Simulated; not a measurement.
# GaF4: results and run times by method

GaF4 has 5 atoms, and is taken here with a charge of −1 and with spin multiplicity 1. A run at the CCSD(T)/def2-SVPD level (130 basis functions) needed 38 s, on 4 threads of an Arm Neoverse N1, building on an earlier run.

Neighbour distances: Ga–F 1.80 Å. Single points, run with an electronic-structure code. Settings: no search from other starts. Each run used 4 threads of an Arm Neoverse N1.

| Method | Basis | Energy (hartree) | Correlation energy (hartree) | HOMO–LUMO gap (eV) | Wall time | Notes |
| --- | --- | --- | --- | --- | --- | --- |
| BLYP-D4 | def2-TZVPD (214 functions) | −2324.75984 | – | 6.44 | 4.7 s | started from an earlier run |
| revPBE-D4 | def2-TZVPD (214 functions) | −2324.42681 | – | 6.43 | 3.5 s | started from an earlier run |
| B97M-V | def2-TZVPD (214 functions) | −2324.18511 | – | 7.21 | 9.0 s | started from an earlier run |
| r²SCAN-D4 | def2-TZVPD (214 functions) | −2324.53625 | – | 7.48 | 5.5 s | started from an earlier run |
| HF | STO-3G (38 functions) | −2292.95331 | – | 15.84 | 0.20 s |  |
| HSE06-D4 | def2-TZVPD (214 functions) | −2324.05459 | – | 8.52 | 4.3 s | started from an earlier run |
| PBE0-D4 | def2-TZVPD (214 functions) | −2324.07113 | – | 9.25 | 4.3 s | started from an earlier run |
| ωB97M-V | def2-TZVPD (214 functions) | −2324.51312 | – | 12.54 | 12 s | started from an earlier run |
| MP2 | def2-TZVPD (214 functions) | −2322.72385 | −1.25922 | – | 4.6 s | 13 frozen orbitals; started from an earlier run |
| RPA@PBE | def2-TZVPD (214 functions) | −2323.22187 | −1.84635 | – | 7.0 s | 13 frozen orbitals; started from an earlier run |
| CCSD(T) | def2-SVPD (130 functions) | −2321.77455 | −1.03501 | – | 38 s | 13 frozen orbitals; started from an earlier run |

No ratio to BLYP-D4/def2-TZVPD is drawn for the higher levels, because of different settings or a start from an earlier run. The highest filled level lies above zero in at least one run, where the extra charge is then held only by the finite basis.

The CCSD(T)/def2-SVPD run was launched with `dft run in.yaml --threads 4 --pin off --events-out ev --progress --plain --max-ram 3916MiB`.

Each time is the wall time of a single run on a host shared with other jobs, which makes it rough. The program was a development build of December 2026, and later builds may differ in speed. Results belong to these settings; their convergence is not shown here.
